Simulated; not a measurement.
CH2BN: results and run times by method

CH2BN has 5 atoms, and is taken here as neutral and with spin multiplicity 1. A run at the CCSD(T)/def2-TZVPP level (121 basis functions) took 3.8 s, on 2 threads of an Arm Neoverse V2. Every run below took under ten seconds.

Neighbour distances: C–N 1.28 Å, B–N 1.27 Å, C–H 1.11 Å, B–H 1.17 Å. Single points, computed with an electronic-structure code. Settings: def2-TZVPP (121 functions). Each run used 2 threads of an Arm Neoverse V2.

Method     Energy (hartree)  Correlation energy (hartree)  HOMO–LUMO gap (eV)  Wall time  Notes
PBE-D4     −118.68326        –                             –                   0.75 s
r²SCAN-D4  −118.76382        –                             –                   1.6 s
B3LYP-D4   −118.85307        –                             –                   0.75 s
PBE0-D4    −118.68623        –                             3.08                0.65 s
ωB97M-V    −118.79224        –                             –                   2.5 s
CCSD(T)    −118.57228        −0.46918                      –                   3.8 s      3 frozen orbitals

With matching settings and hardware, ωB97M-V took about 1.6 times as long as r²SCAN-D4, and CCSD(T) about 2.4 times. No ratio to r²SCAN-D4 is drawn for B3LYP-D4 or PBE0-D4, because of a very short run.

The CCSD(T) run was launched with:
    dft run in.yaml --threads 2 --pin off --events-out ev --progress --plain --max-ram 4352MiB

Each time is the wall time of a single run on a shared host, where other jobs can slow it. The program was a development build of December 2026, and later builds may differ in speed. Unless noted, its times include a search for a lower state from other starts. The results hold for the settings shown, and need not be converged.
